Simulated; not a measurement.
# The cost of calculations on NaInHOCl

NaInHOCl has 5 atoms, and is taken here as neutral and with spin multiplicity 3, which need not be its ground state. A run at the PBE0/def2-TZVPD level (186 basis functions) finished in 39 s, on 1 thread of an Arm Neoverse V2. Every run below took under a minute.

Neighbour distances include: In–Cl 2.69 Å, Na–In 3.41 Å, In–O 2.20 Å, Na–Cl 2.50 Å. Single point, run with an electronic-structure code. Settings: def2-TZVPD (186 functions); unrestricted; core potential. PBE0 took 39 s on 1 thread of an Arm Neoverse V2. Result: energy −888.22268 hartree.

Another geometry was used too. Neighbour distances include: In–Cl 2.56 Å, Na–In 3.16 Å, In–O 2.24 Å, Na–Cl 2.34 Å. Single point, run with an electronic-structure code. Settings: def2-SVP (78 functions); unrestricted; no search from other starts; core potential. r²SCAN-D4 took 4.8 s on 1 thread of an Arm Neoverse V2. Result: energy −888.21720 hartree.

The PBE0/def2-TZVPD run was launched with `dft run input.yaml --threads 1 --pin off --max-ram 2610MiB --events-out events.jsonl --progress --plain --runs-dir runs`.

Times are wall-clock times, each measured once on a host shared with other jobs, which makes it rough. The program was a development build of December 2026, and later builds may differ in speed. Unless noted, its times include a search for a lower state from other starts. The results hold for the settings shown, and need not be converged.
